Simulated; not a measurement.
# The cost of calculations on C3H9F3Si2

C3H9F3Si2 (SMILES FC(F)(F)C[SiH2]C[SiH3]) has 17 atoms, and is taken here as neutral and with spin multiplicity 1. A run at the CCSD(T)/def2-SVP level (165 basis functions) took 34 s, on 2 threads of an Intel Xeon 6975P-C (Granite Rapids). Every run below took under a minute.

Neighbour distances include: Si–C 1.89 to 1.91 Å, C–F 1.34 to 1.35 Å, C–C 1.51 Å, Si–H 1.49 Å. Single points, run with an electronic-structure code. Hardware for each run: 2 threads of an Intel Xeon 6975P-C (Granite Rapids).
- MP2 (def2-TZVPP, 396 functions; 16 frozen orbitals): 15 s; energy −996.76331 hartree, correlation energy −1.50329 hartree
- CCSD(T) (def2-SVP, 165 functions; 16 frozen orbitals): 34 s; energy −995.82238 hartree, correlation energy −1.27207 hartree

No ratio is drawn from the two times, since the runs differ in settings.

Another geometry was used too. Neighbour distances include: Si–C 1.89 to 1.92 Å, C–F 1.35 Å, C–C 1.49 Å, Si–H 1.46 to 1.47 Å. Single point, computed with an electronic-structure code. Settings: def2-SVP (165 functions); no search from other starts. r²SCAN-D4 took 2.2 s on 2 threads of an Intel Xeon 6975P-C (Granite Rapids). Result: energy −997.52875 hartree, HOMO–LUMO gap 8.21 eV.

The CCSD(T)/def2-SVP run was launched with `dft run input.yaml --threads 2 --pin off --max-ram 5220MiB --events-out events.jsonl --progress --plain --runs-dir runs`.

Times are wall-clock times, each measured once on a shared host, where other jobs can slow it. The program was a development build of December 2026, and later builds may differ in speed. Unless noted, its times include a search for a lower state from other starts. Results belong to these settings; their convergence is not shown here.
